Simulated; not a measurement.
# What HF and r²SCAN cost for C3H11BSi

C3H11BSi (SMILES BCCC[SiH3]) has 16 atoms, and is taken here as neutral and with spin multiplicity 1. A run at the r²SCAN-D4/def2-SVP level (129 basis functions) needed 1.4 s, on 2 threads of an Intel Xeon 6975P-C (Granite Rapids). Every run below took under ten seconds.

Neighbour distances include: Si–C 1.90 Å, C–C 1.53 Å, B–C 1.57 Å, Si–H 1.46 to 1.47 Å. Single points, computed with an electronic-structure code. Hardware for each run: 2 threads of an Intel Xeon 6975P-C (Granite Rapids).
- r²SCAN-D4 (def2-SVP, 129 functions; no search from other starts): 1.4 s; energy −434.92105 hartree, HOMO–LUMO gap 5.39 eV
- HF (STO-3G, 40 functions): 0.16 s; energy −428.60075 hartree

No cost ratio is given, since the runs differ in settings.

The r²SCAN-D4/def2-SVP run was launched with `dft run input.yaml --threads 2 --pin off --max-ram 5220MiB --events-out events.jsonl --progress --plain --runs-dir runs`.

Times are wall-clock times, each measured once on a host shared with other jobs, which makes it rough. The program was a development build of December 2026, and later builds may differ in speed. Unless noted, its times include a search for a lower state from other starts. The results hold for the settings shown, and need not be converged.
